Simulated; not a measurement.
# Timings for InCl: LDA, HSE06 and more

The system is a crystal of composition InCl. A run at the HSE06 level (2 atoms, 6×6×6 k mesh) finished in 9.8 s, on 4 threads of an Arm Neoverse V2.

Cell: 2 atoms, space group Fm-3m, edges of 3.976 Å, angles of 60°, 22.22 Å³ per atom. Single points with forces and stress, run with an electronic-structure code. Settings: a 6×6×6 k mesh; no spin polarisation.

| Method | Basis | Gap (eV) | Pressure (GPa) | Wall time | Hardware |
| --- | --- | --- | --- | --- | --- |
| LDA | PAW, 420 eV | 0.90 | 13.0 | 1.6 s | 1 thread, Arm Neoverse N1 |
| r²SCAN-D3(BJ) | PAW, 500 eV | 0.73 | 17.4 | 12 s | 1 thread, Intel Xeon at 2.5 GHz (Skylake/Cascade Lake) |
| HSE06 | PAW, 420 eV | 0.59 | 19.3 | 9.8 s | 4 threads, Arm Neoverse V2 |

No ratio to LDA is drawn for r²SCAN-D3(BJ) or HSE06, since the runs differ in hardware or settings. The gap is 0.31 eV narrower with HSE06 than with LDA. A busy host probably lengthened the run of r²SCAN-D3(BJ).

The HSE06 run was launched with `dft run input.yaml --threads 4 --pin off --max-ram 10240MiB --backend cpu --events-out ev --progress --plain --runs-dir out`.

Times are wall-clock times, each measured once on a shared host, where other jobs can slow it. The times of the program are those of a development build of December 2026. Gaps are read on the k mesh, which can miss the band edges. The results hold for the settings shown, and need not be converged.
